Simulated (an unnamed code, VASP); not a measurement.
How long does r²SCAN take for ScZr4Cu?

The system is a crystal of composition ScZr4Cu. A run at the r²SCAN level (6 atoms, 6×6×6 k mesh) took 15 min in VASP, with 1 MPI rank on an AMD EPYC (Zen 5).

Starting cell: 6 atoms, space group P6/mmm, edges of 4.013, 4.013 and 8.490 Å, angles of 90°, 90° and 120°, 19.73 Å³ per atom. Relaxation of cell and atoms, run with the unnamed code. Settings: plane waves to 420 eV with PAW; a 5×5×2 k mesh; no spin polarisation; PBE. Result: relaxed volume 21.07 Å³/atom, no gap.

Another cell: 6 atoms, space group P6/mmm, edges of 5.029, 5.029 and 5.821 Å, angles of 90°, 90° and 120°, 21.24 Å³ per atom. Single point with forces and stress, computed with VASP 6.6.1. Settings: plane waves to 660 eV with PAW (Cu, Sc_sv, Zr_sv); a 6×6×6 k mesh; no spin polarisation. r²SCAN took 15 min with 1 MPI rank on an AMD EPYC (Zen 5). Result: no gap, pressure −0.7 GPa, largest force 0.089 eV/Å.

The time of r²SCAN includes a first step with PBE, which took 4.4 min.

Each step of the r²SCAN run was launched with:
    mpirun -np 1 vasp_std > vasp.out

Each time is the wall time of a single run on a shared host, where other jobs can slow it. The unnamed code was a development build of December 2026. Results belong to these settings; their convergence is not shown here.
